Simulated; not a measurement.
# What PBE and PBE0 cost for C18N12

C18N12 has 30 atoms, and is taken here with a charge of +1 and with spin multiplicity 2. A run at the PBE0-D4/def2-TZVP level (930 basis functions) took 17 s, on one NVIDIA H100 GPU and 4 threads of an AMD EPYC 7R13 (Zen 3). Every run below took under a minute.

Neighbour distances: C–N 1.16 to 1.34 Å, C–C 1.42 to 1.46 Å. Single points, computed with an electronic-structure code. Settings: def2-TZVP (930 functions); unrestricted; no search from other starts; density fitting. Each one ran with one NVIDIA H100 GPU and 4 threads of an AMD EPYC 7R13 (Zen 3).

| Method | Energy (hartree) | Wall time | Notes |
| --- | --- | --- | --- |
| BLYP-D4 | −1342.73642 | 16 s | started from an earlier run |
| PBE-D4 | −1341.44001 | 13 s | started from an earlier run |
| PBE0-D4 | −1341.38073 | 17 s |  |

No ratio to PBE-D4 is drawn for PBE0-D4, since the runs differ in settings.

The PBE0-D4 run was launched with `dft run in.yaml --threads 4 --pin off --events-out ev --progress --plain --max-ram 46080MiB --backend cuda --devices 0, --max-vram 37GiB`.

Times are wall-clock times, each measured once on a shared host, where other jobs can slow it. Other jobs may have used the GPU too. The times of the program are those of a development build of December 2026. Results belong to these settings; their convergence is not shown here.
